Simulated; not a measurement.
# Timings for C3H8OSi: PBE and PBE0

C3H8OSi (SMILES O[SiH]1CCC1) has 13 atoms, and is taken here as neutral and with spin multiplicity 1. A geometry optimisation at the PBE0-D4/def2-TZVP level (209 basis functions) needed 45 s, on 4 threads of an Arm Neoverse V1. Every run below took under a minute.

Neighbour distances at the start include: Si–O 1.68 Å, Si–C 1.89 to 1.90 Å, C–C 1.56 Å, Si–H 1.51 Å. Geometry optimisation, run with an electronic-structure code. Settings: def2-TZVP (209 functions). PBE0-D4 took 45 s on 4 threads of an Arm Neoverse V1. Result: energy −483.63148 hartree, dipole 0.87 D.

Neighbour distances at the start include: Si–O 1.60 Å, Si–C 1.87 to 1.89 Å, C–C 1.54 to 1.67 Å, Si–H 1.47 Å. Geometry optimisation, computed with an electronic-structure code. Settings: def2-SVP (114 functions). PBE-D4 took 15 s on 4 threads of an Arm Neoverse V1. Result: energy −483.25023 hartree, dipole 0.92 D.

The PBE0-D4/def2-TZVP run was launched with `dft run in.yaml --threads 4 --pin off --events-out ev --progress --plain --max-ram 10444MiB`.

Each time is the wall time of a single run on a host shared with other jobs, which makes it rough. The times of the program are those of a development build of December 2026. Unless noted, its times include a search for a lower state from other starts. Results belong to these settings; their convergence is not shown here.
